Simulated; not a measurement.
# What PBE and CCSD(T) cost for BHO2

BHO2 has 4 atoms, and is taken here as neutral and with spin multiplicity 1. A run at the CCSD(T)/def2-TZVPP level (107 basis functions) needed 5.5 s, on 2 threads of an Intel Xeon Platinum 8259CL (Cascade Lake).

Neighbour distances: O–O 1.33 Å, B–O 1.20 Å, B–H 1.17 Å. Single points, run with an electronic-structure code. Settings: def2-TZVPP (107 functions). Each run used 2 threads of an Intel Xeon Platinum 8259CL (Cascade Lake).

| Method | Energy (hartree) | Correlation energy (hartree) | HOMO–LUMO gap (eV) | Wall time | Notes |
| --- | --- | --- | --- | --- | --- |
| PBE-D4 | −175.63790 | – | – | 1.3 s |  |
| r²SCAN-D4 | −175.72986 | – | – | 2.2 s |  |
| B3LYP-D4 | −175.82919 | – | – | 1.8 s |  |
| PBE0-D4 | −175.62139 | – | 6.11 | 1.6 s |  |
| ωB97M-V | −175.76440 | – | – | 4.0 s |  |
| CCSD(T) | −175.48869 | −0.59147 | – | 5.5 s | 3 frozen orbitals |

With matching settings and hardware, r²SCAN-D4 took about 1.8 times as long as PBE-D4, ωB97M-V about 3.2 times and CCSD(T) about 4.4 times.

The CCSD(T) run was launched with `dft run in.yaml --threads 2 --pin off --events-out ev --progress --plain --max-ram 4352MiB`.

Times are wall-clock times, each measured once on a shared host, where other jobs can slow it. The program was a development build of December 2026, and later builds may differ in speed. Unless noted, its times include a search for a lower state from other starts. Results belong to these settings; their convergence is not shown here.
